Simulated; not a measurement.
# How long does RPA@PBE take for Ag4Cu3?

Ag4Cu3 has 7 atoms, and is taken here with a charge of +1 and with spin multiplicity 1. A run at the RPA@PBE/def2-TZVP level (295 basis functions) needed 36 s, on 4 threads of an Arm Neoverse V2, building on an earlier run. Every run below took under five minutes.

Neighbour distances: Ag–Ag 2.71 Å, Ag–Cu 2.51 to 2.75 Å, Cu–Cu 2.33 to 2.50 Å. Single points, computed with an electronic-structure code. Settings: no search from other starts. Hardware for each run: 4 threads of an Arm Neoverse V2.

| Method | Basis | Energy (hartree) | Correlation energy (hartree) | HOMO–LUMO gap (eV) | Wall time | Notes |
| --- | --- | --- | --- | --- | --- | --- |
| PBE-D4 | def2-TZVP (295 functions) | −5508.89931 | – | 1.30 | 11 s | core potential; started from an earlier run; also forces |
| r²SCAN-D4 | def2-TZVP (295 functions) | −5509.71870 | – | 1.45 | 21 s | core potential; started from an earlier run |
| HF | STO-3G (162 functions) | −25447.51481 | – | 5.06 | 89 s |  |
| LC-ωPBE | def2-TZVP (295 functions) | −5508.93308 | – | 6.42 | 14 s | core potential; started from an earlier run |
| PBE0-D4 | def2-TZVP (295 functions) | −5508.78315 | – | 2.70 | 24 s | core potential; started from an earlier run |
| PBE-QIDH | def2-TZVP (295 functions) | −5507.40508 | – | – | 37 s | 27 frozen orbitals; core potential; started from an earlier run |
| MP2 | def2-TZVP (295 functions) | −5504.48575 | −3.32747 | – | 24 s | 27 frozen orbitals; core potential; started from an earlier run |
| RPA@PBE | def2-TZVP (295 functions) | −5505.08107 | −4.17386 | – | 36 s | 27 frozen orbitals; core potential; started from an earlier run |

No ratio to PBE-D4/def2-TZVP is drawn for the higher levels, since the runs differ in settings.

The RPA@PBE/def2-TZVP run was launched with `dft run in.yaml --threads 4 --pin off --events-out ev --progress --plain --max-ram 4787MiB`.

Each time is the wall time of a single run on a shared host, where other jobs can slow it. The program was a development build of December 2026, and later builds may differ in speed. The results hold for the settings shown, and need not be converged.
